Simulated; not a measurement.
Timings for SiH5OCl: PBE, CCSD(T) and more

SiH5OCl has 8 atoms, and is taken here as neutral and with spin multiplicity 1. A run at the CCSD(T)/def2-TZVPP level (185 basis functions) needed 45 s, on 2 threads of an Arm Neoverse V1. Every run below took under a minute.

Neighbour distances include: Si–Cl 2.05 Å, Si–O 1.63 Å, Si–H 1.47 to 1.48 Å, O–H 0.96 Å. No bond of normal length joins SiH3OCl and H2, which come within 2.64 Å. Single points, computed with an electronic-structure code. Each run used 2 threads of an Arm Neoverse V1.

Method     Basis                       Energy (hartree)  Correlation energy (hartree)  HOMO–LUMO gap (eV)  Wall time  Notes
BLYP-D4    def2-TZVPP (185 functions)  −828.03296        –                             –                   2.2 s
PBE-D4     def2-TZVPP (185 functions)  −827.62295        –                             –                   2.0 s
B97M-V     def2-TZVPP (185 functions)  −827.83249        –                             –                   9.5 s
r²SCAN-D4  def2-TZVPP (185 functions)  −827.95543        –                             –                   4.1 s
B3LYP-D4   def2-TZVPP (185 functions)  −828.10275        –                             –                   3.1 s
PBE0-D4    def2-TZVPP (185 functions)  −827.69311        –                             9.02                2.8 s
ωB97M-V    def2-TZVPP (185 functions)  −827.96911        –                             –                   9.0 s
B2PLYP     def2-TZVPP (185 functions)  −827.74919        –                             –                   4.2 s      11 frozen orbitals
MP2        def2-QZVPP (347 functions)  −827.00432        −0.63821                      –                   14 s       11 frozen orbitals
RPA@PBE    def2-TZVPP (185 functions)  −827.28883        −0.99052                      –                   4.0 s      11 frozen orbitals
CCSD(T)    def2-TZVPP (185 functions)  −826.98828        −0.64869                      –                   45 s       11 frozen orbitals

With matching settings and hardware, B2PLYP/def2-TZVPP took about 2.1 times as long as PBE-D4/def2-TZVPP, RPA@PBE/def2-TZVPP about 2.0 times and CCSD(T)/def2-TZVPP about 22 times. No ratio to PBE-D4/def2-TZVPP is drawn for MP2/def2-QZVPP, since the runs differ in settings.

The CCSD(T)/def2-TZVPP run was launched with:
    dft run in.yaml --threads 2 --pin off --events-out ev --progress --plain --max-ram 4352MiB

Times are wall-clock times, each measured once on a shared host, where other jobs can slow it. The times of the program are those of a development build of December 2026. Unless noted, its times include a search for a lower state from other starts. The results hold for the settings shown, and need not be converged.
